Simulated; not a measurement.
# Timings for C3H5ClNa: HF and r²SCAN

C3H5ClNa has 10 atoms, and is taken here as neutral and with spin multiplicity 2. A run at the r²SCAN-D4/def2-SVP level (100 basis functions) took 7.2 s, on 2 threads of an Intel Xeon at 2.5 GHz (Skylake/Cascade Lake). Every run below took under ten seconds.

Neighbour distances include: Na–Cl 3.13 Å, C–Cl 1.79 Å, Na–C 2.68 to 2.98 Å, C–C 1.36 to 1.47 Å. Single points, run with an electronic-structure code. Settings: unrestricted. Each one ran with 2 threads of an Intel Xeon at 2.5 GHz (Skylake/Cascade Lake).

| Method | Basis | Energy (hartree) | Wall time | Notes |
| --- | --- | --- | --- | --- |
| r²SCAN-D4 | def2-SVP (100 functions) | −739.34860 | 7.2 s | no search from other starts |
| HF | STO-3G (38 functions) | −729.41228 | 0.76 s |  |

No ratio is drawn from the two times, since the runs differ in settings.

The r²SCAN-D4/def2-SVP run was launched with `dft run input.yaml --threads 2 --pin off --max-ram 4350MiB --events-out events.jsonl --progress --plain --runs-dir runs`.

Each time is the wall time of a single run on a shared host, where other jobs can slow it. The times of the program are those of a development build of December 2026. Unless noted, its times include a search for a lower state from other starts. Results belong to these settings; their convergence is not shown here.
